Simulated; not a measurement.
C10H18HfO3 at 3 levels of theory: results, times and hardware

C10H18HfO3 has 32 atoms, and is taken here as neutral and with spin multiplicity 3, which need not be its ground state. A run at the PBE0-D4/def2-SVP level (304 basis functions) finished in 2.3 min, on 4 threads of an Intel Xeon at 2.8 GHz. Every run below took under five minutes.

Neighbour distances include: Hf–O 1.96 Å, Hf–C 2.54 Å, C–O 1.39 Å, C–C 1.43 to 1.54 Å. Single points, computed with an electronic-structure code. Settings: def2-SVP (304 functions); unrestricted; no search from other starts; core potential. Each one ran with 4 threads of an Intel Xeon at 2.8 GHz.

Method     Energy (hartree)  Wall time  Notes
PBE-D4     −664.43466        35 s       started from an earlier run
r²SCAN-D4  −664.83125        69 s       started from an earlier run
PBE0-D4    −664.44738        2.3 min

No ratio to PBE-D4 is drawn for r²SCAN-D4 or PBE0-D4, because of different settings or a start from an earlier run.

The PBE0-D4 run was launched with:
    dft run in.yaml --threads 4 --pin off --events-out ev --progress --plain --max-ram 6963MiB

Each time is the wall time of a single run on a shared host, where other jobs can slow it. The times of the program are those of a development build of December 2026. Results belong to these settings; their convergence is not shown here.
